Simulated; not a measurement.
# How long does CCSD(T) take for C4H6F4?

C4H6F4 (SMILES CC(F)C(F)(F)CF) has 14 atoms, and is taken here as neutral and with spin multiplicity 1. A run at the CCSD(T)/def2-TZVPP level (332 basis functions) took 30 s, on one NVIDIA H100 GPU and 2 threads of an AMD EPYC 7R13 (Zen 3). Every run below took under a minute.

Neighbour distances: C–F 1.36 to 1.38 Å, C–C 1.50 to 1.52 Å, C–H 1.09 Å. Single points, run with an electronic-structure code. Each run used one NVIDIA H100 GPU and 2 threads of an AMD EPYC 7R13 (Zen 3).

| Method | Basis | Energy (hartree) | Correlation energy (hartree) | HOMO–LUMO gap (eV) | Dipole (D) | Wall time | Notes |
| --- | --- | --- | --- | --- | --- | --- | --- |
| LDA | def2-TZVPP (332 functions) | −551.67440 | – | 7.83 | – | 16 s |  |
| BLYP-D4 | def2-TZVPP (332 functions) | −555.55900 | – | 7.99 | – | 12 s |  |
| B97M-V | def2-TZVPP (332 functions) | −555.50961 | – | 8.85 | – | 14 s |  |
| r²SCAN-D4 | def2-TZVPP (332 functions) | −555.39678 | – | 8.80 | 0.53 | 12 s | also forces |
| HSE06-D4 | def2-TZVPP (332 functions) | −555.06493 | – | 9.92 | – | 13 s |  |
| PBE0-D4 | def2-TZVPP (332 functions) | −555.09058 | – | 10.71 | – | 12 s |  |
| r²SCAN0-D4 | def2-TZVPP (332 functions) | −555.32875 | – | 11.34 | – | 13 s |  |
| PBE-QIDH | def2-TZVPP (332 functions) | −555.01358 | – | – | – | 16 s | 8 frozen orbitals |
| MP2 | def2-QZVPP (636 functions) | −554.78521 | −1.80199 | – | – | 21 s | 8 frozen orbitals |
| RPA@PBE | def2-TZVPP (332 functions) | −555.43757 | −2.57316 | – | – | 22 s | 8 frozen orbitals |
| CCSD(T) | def2-TZVPP (332 functions) | −554.71371 | −1.75432 | – | – | 30 s | 8 frozen orbitals |

No ratio to LDA/def2-TZVPP is drawn for the higher levels, because of different settings or a GPU on a shared host.

The CCSD(T)/def2-TZVPP run was launched with `dft run in.yaml --threads 2 --pin off --events-out ev --progress --plain --max-ram 32768MiB --backend cuda --devices 0, --max-vram 18GiB`.

Times are wall-clock times, each measured once on a shared host, where other jobs can slow it. Other jobs may have used the GPU too. The times of the program are those of a development build of December 2026. Unless noted, its times include a search for a lower state from other starts. Results belong to these settings; their convergence is not shown here.
